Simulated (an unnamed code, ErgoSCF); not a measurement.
# The cost of calculations on CH2P

CH2P has 4 atoms, and is taken here as neutral and with spin multiplicity 2. A geometry optimisation at the PBE0/def2-TZVP level (80 basis functions) needed 12 s in the unnamed code, on 1 thread of an Arm Neoverse V1. Every run below took under a minute.

Neighbour distances at the start: C–P 1.65 Å, C–H 1.08 Å. Geometry optimisation, run with the unnamed code. Settings: def2-TZVP (80 functions); unrestricted. PBE0 took 12 s on 1 thread of an Arm Neoverse V1. Result: energy −380.43518 hartree, dipole 0.92 D.

Another geometry was used too. Neighbour distances: C–P 1.66 Å, C–H 1.08 Å. Single point, run with ErgoSCF 3.8. Settings: STO-6G (16 functions); unrestricted. B3LYP took 26 s on 1 thread of an Intel Xeon at 2.5 GHz (Skylake/Cascade Lake). Result: energy −379.25778 hartree, dipole 0.19 D.

The PBE0/def2-TZVP run was launched with `dft run in.yaml --threads 1 --pin off --events-out ev --progress --plain --max-ram 2176MiB`.

Each time is the wall time of a single run on a host shared with other jobs, which makes it rough. The unnamed code was a development build of December 2026, and later builds may differ in speed. Unless noted, its times include a search for a lower state from other starts. The results hold for the settings shown, and need not be converged.
